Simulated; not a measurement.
The cost of calculations on C2H3MgN

C2H3MgN has 7 atoms, and is taken here as neutral and with spin multiplicity 1. A run at the CCSD(T)/def2-TZVPP level (167 basis functions) took 29 s, on 4 threads of an Arm Neoverse V1, building on an earlier run. Every run below took under a minute.

Neighbour distances: Mg–C 2.06 to 2.07 Å, C–N 1.16 Å, C–H 1.09 Å. Single points, run with an electronic-structure code. Settings: no search from other starts; started from an earlier run. Each run used 4 threads of an Arm Neoverse V1.

Method     Basis                       Energy (hartree)  Correlation energy (hartree)  HOMO–LUMO gap (eV)  Wall time  Notes
LDA        def2-TZVP (143 functions)   −330.75508        –                             4.93                0.55 s
PBE-D4     def2-TZVP (143 functions)   −332.59798        –                             4.92                0.91 s
r²SCAN-D4  def2-TZVP (143 functions)   −332.78388        –                             5.50                1.8 s
HF         def2-TZVP (143 functions)   −331.59467        –                             11.53               0.50 s
B3LYP-D4   def2-TZVP (143 functions)   −332.92421        –                             6.32                1.1 s
HSE06-D4   def2-TZVP (143 functions)   −332.60902        –                             6.06                1.1 s
PBE0-D4    def2-TZVP (143 functions)   −332.62204        –                             6.81                1.0 s
B2PLYP     def2-TZVP (143 functions)   −332.71844        –                             –                   1.8 s      4 frozen orbitals
MP2        def2-TZVP (143 functions)   −332.30111        −0.70644                      –                   0.80 s     4 frozen orbitals
RPA@PBE    def2-TZVP (143 functions)   −332.67409        −1.11143                      –                   1.8 s      4 frozen orbitals
CCSD(T)    def2-TZVPP (167 functions)  −332.36157        −0.76579                      –                   29 s       4 frozen orbitals

No ratio to PBE-D4/def2-TZVP is drawn for the higher levels, because of different settings or a start from an earlier run.

The CCSD(T)/def2-TZVPP run was launched with:
    dft run in.yaml --threads 4 --pin off --events-out ev --progress --plain --max-ram 3916MiB

Each time is the wall time of a single run on a host shared with other jobs, which makes it rough. The times of the program are those of a development build of December 2026. Results belong to these settings; their convergence is not shown here.
